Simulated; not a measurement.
# C4H9NSi2 at 2 levels of theory: results, times and hardware

C4H9NSi2 (SMILES C=CC#C[SiH2]N[SiH3]) has 16 atoms, and is taken here as neutral and with spin multiplicity 1. A run at the r²SCAN-D4/def2-SVP level (151 basis functions) took 2.6 s, on 2 threads of an Intel Xeon at 2.7 GHz.

Neighbour distances include: Si–N 1.73 to 1.74 Å, Si–C 1.85 Å, C–C 1.21 to 1.41 Å, Si–H 1.46 to 1.47 Å. Single points, run with an electronic-structure code. Each run used 2 threads of an Intel Xeon at 2.7 GHz.

| Method | Basis | Energy (hartree) | Wall time | Notes |
| --- | --- | --- | --- | --- |
| r²SCAN-D4 | def2-SVP (151 functions) | −791.01686 | 2.6 s | no search from other starts |
| HF | STO-3G (52 functions) | −779.74423 | 0.51 s |  |

No ratio is drawn from the two times, since the runs differ in settings.

The r²SCAN-D4/def2-SVP run was launched with `dft run input.yaml --threads 2 --pin off --max-ram 5220MiB --events-out events.jsonl --progress --plain --runs-dir runs`.

Times are wall-clock times, each measured once on a shared host, where other jobs can slow it. The program was a development build of December 2026, and later builds may differ in speed. Unless noted, its times include a search for a lower state from other starts. Results belong to these settings; their convergence is not shown here.
